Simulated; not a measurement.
# Timings for C2H5FSeSi: BLYP, CCSD(T) and more

C2H5FSeSi (SMILES FC[SiH2]C=[Se]) has 10 atoms, and is taken here as neutral and with spin multiplicity 1. A run at the CCSD(T)/def2-TZVPP level (253 basis functions) took 4.6 min, on 4 threads of an Arm Neoverse V1. Every run below took under five minutes.

Neighbour distances include: C–Se 1.76 Å, Si–C 1.87 to 1.89 Å, C–F 1.39 Å, Si–H 1.49 Å. Single points, computed with an electronic-structure code. Hardware for each run: 4 threads of an Arm Neoverse V1.

| Method | Basis | Energy (hartree) | Correlation energy (hartree) | HOMO–LUMO gap (eV) | Dipole (D) | Wall time | Notes |
| --- | --- | --- | --- | --- | --- | --- | --- |
| BLYP-D4 | def2-TZVPP (253 functions) | −2870.15657 | – | 1.31 | – | 3.6 s |  |
| revPBE-D4 | def2-TZVPP (253 functions) | −2869.85692 | – | 1.32 | – | 3.3 s |  |
| B97M-V | def2-TZVPP (253 functions) | −2869.59903 | – | 1.80 | – | 13 s |  |
| r²SCAN-D4 | def2-TZVPP (253 functions) | −2870.02069 | – | 1.55 | 1.22 | 6.5 s | also forces |
| BHLYP-D4 | def2-TZVPP (253 functions) | −2870.05762 | – | 5.32 | – | 4.7 s |  |
| HSE06-D4 | def2-TZVPP (253 functions) | −2869.54141 | – | 2.52 | – | 4.9 s |  |
| PBE0-D4 | def2-TZVPP (253 functions) | −2869.55397 | – | 3.30 | – | 4.6 s |  |
| B2PLYP | def2-TZVPP (253 functions) | −2869.52410 | – | – | – | 9.0 s | 17 frozen orbitals |
| MP2 | def2-QZVPP (480 functions) | −2868.29045 | −1.32700 | – | – | 32 s | 17 frozen orbitals |
| RPA@PBE | def2-TZVPP (253 functions) | −2868.38610 | −1.55690 | – | – | 9.0 s | 17 frozen orbitals |
| CCSD(T) | def2-TZVPP (253 functions) | −2867.94622 | −1.04696 | – | – | 4.6 min | 17 frozen orbitals |

At the same numerical settings on the same kind of machine, B2PLYP/def2-TZVPP took about 2.5 times as long as BLYP-D4/def2-TZVPP, RPA@PBE/def2-TZVPP about 2.5 times and CCSD(T)/def2-TZVPP about 77 times. No ratio to BLYP-D4/def2-TZVPP is drawn for r²SCAN-D4/def2-TZVPP or MP2/def2-QZVPP, since the runs differ in settings.

The CCSD(T)/def2-TZVPP run was launched with `dft run in.yaml --threads 4 --pin off --events-out ev --progress --plain --max-ram 10444MiB`.

Times are wall-clock times, each measured once on a host shared with other jobs, which makes it rough. The program was a development build of December 2026, and later builds may differ in speed. Unless noted, its times include a search for a lower state from other starts. The results hold for the settings shown, and need not be converged.
